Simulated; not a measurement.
GeSiH2F2: results and run times by method

GeSiH2F2 (SMILES F[SiH2][Ge][F]) has 6 atoms, and is taken here as neutral and with spin multiplicity 1. A run at the CCSD(T)/def2-TZVP level (159 basis functions) needed 35 s, on 2 threads of an Intel Xeon Platinum 8488C (Sapphire Rapids).

Neighbour distances: Ge–Si 2.46 Å, Ge–F 1.83 Å, Si–F 1.64 Å, Si–H 1.47 Å. Single points, computed with an electronic-structure code. Each one ran with 2 threads of an Intel Xeon Platinum 8488C (Sapphire Rapids).

Method     Basis                    Energy (hartree)  HOMO–LUMO gap (eV)  Wall time  Notes
r²SCAN-D4  def2-SVP (88 functions)  −2566.80377       1.90                1.1 s      no search from other starts
HF         STO-3G (39 functions)    −2534.56266       –                   0.24 s

No cost ratio is given, since the runs differ in settings.

Another geometry was used too. Neighbour distances: Ge–Si 2.49 Å, Ge–F 1.78 Å, Si–F 1.64 Å, Si–H 1.50 Å. Single point, computed with an electronic-structure code. Settings: def2-TZVP (159 functions). CCSD(T) (16 frozen orbitals) took 35 s on 2 threads of an Intel Xeon Platinum 8488C (Sapphire Rapids). Result: energy −2565.39987 hartree, correlation energy −0.88560 hartree.

The CCSD(T)/def2-TZVP run was launched with:
    dft run input.yaml --threads 2 --pin off --max-ram 4350MiB --events-out events.jsonl --progress --plain --runs-dir runs

Times are wall-clock times, each measured once on a host shared with other jobs, which makes it rough. The times of the program are those of a development build of December 2026. Unless noted, its times include a search for a lower state from other starts. Results belong to these settings; their convergence is not shown here.
